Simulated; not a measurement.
# CH3W: results and run times by method

CH3W has 5 atoms, and is taken here with a charge of +1 and with spin multiplicity 3, which need not be its ground state. A run at the CCSD(T)/def2-SVP level (61 basis functions) needed 3.8 min, on 1 thread of an AMD EPYC 7R13 (Zen 3). Every run below took under five minutes.

Neighbour distances: W–C 2.01 Å, C–H 1.09 to 1.11 Å. Single points, run with an electronic-structure code. Settings: core potential.

| Method | Basis | Energy (hartree) | Correlation energy (hartree) | Wall time | Hardware | Notes |
| --- | --- | --- | --- | --- | --- | --- |
| PBE | def2-TZVPP (129 functions) | −106.55817 | – | 11 s | 1 × NVIDIA H100 + 2 threads, AMD EPYC 7R13 (Zen 3) | unrestricted |
| r²SCAN | def2-TZVPP (129 functions) | −106.59764 | – | 19 s | 1 × NVIDIA H100 + 2 threads, AMD EPYC 7R13 (Zen 3) | unrestricted |
| HF | def2-TZVPP (129 functions) | −105.67866 | – | 32 s | 1 thread, AMD EPYC 7R13 (Zen 3) | unrestricted |
| B3LYP | def2-TZVPP (129 functions) | −106.61028 | – | 8.5 s | 1 × NVIDIA H100 + 2 threads, AMD EPYC 7R13 (Zen 3) | unrestricted |
| PBE0 | def2-TZVPP (129 functions) | −106.52215 | – | 8.0 s | 1 × NVIDIA H100 + 2 threads, AMD EPYC 7R13 (Zen 3) | unrestricted |
| ωB97M-V | def2-TZVPP (129 functions) | −106.45873 | – | 22 s | 1 × NVIDIA H100 + 2 threads, AMD EPYC 7R13 (Zen 3) | unrestricted |
| B2PLYP | def2-TZVPP (129 functions) | −106.34547 | – | 11 s | 1 × NVIDIA H100 + 2 threads, AMD EPYC 7R13 (Zen 3) | 5 frozen orbitals; unrestricted |
| RPA@PBE | def2-TZVPP (129 functions) | −106.17064 | −0.52342 | 13 s | 1 × NVIDIA H100 + 2 threads, AMD EPYC 7R13 (Zen 3) | 5 frozen orbitals; unrestricted |
| CCSD(T) | def2-SVP (61 functions) | −105.86359 | −0.27576 | 3.8 min | 1 thread, AMD EPYC 7R13 (Zen 3) | 5 frozen orbitals; restricted open-shell |

No ratio to PBE/def2-TZVPP is drawn for the higher levels, because of different hardware or settings or searches for a lower state. ⟨S²⟩ of the unrestricted determinant reaches 2.97, against 2.00 for a pure spin state. The T1 diagnostic reaches 0.047, so coupled cluster is less dependable here than usual.

The CCSD(T)/def2-SVP run was launched with `dft run in.yaml --threads 1 --pin off --events-out ev --progress --plain --max-ram 2560MiB --backend cpu`.

Times are wall-clock times, each measured once on a shared host, where other jobs can slow it. Other jobs may have used the GPU too. The program was a development build of December 2026, and later builds may differ in speed. Unless noted, its times include a search for a lower state from other starts. Results belong to these settings; their convergence is not shown here.
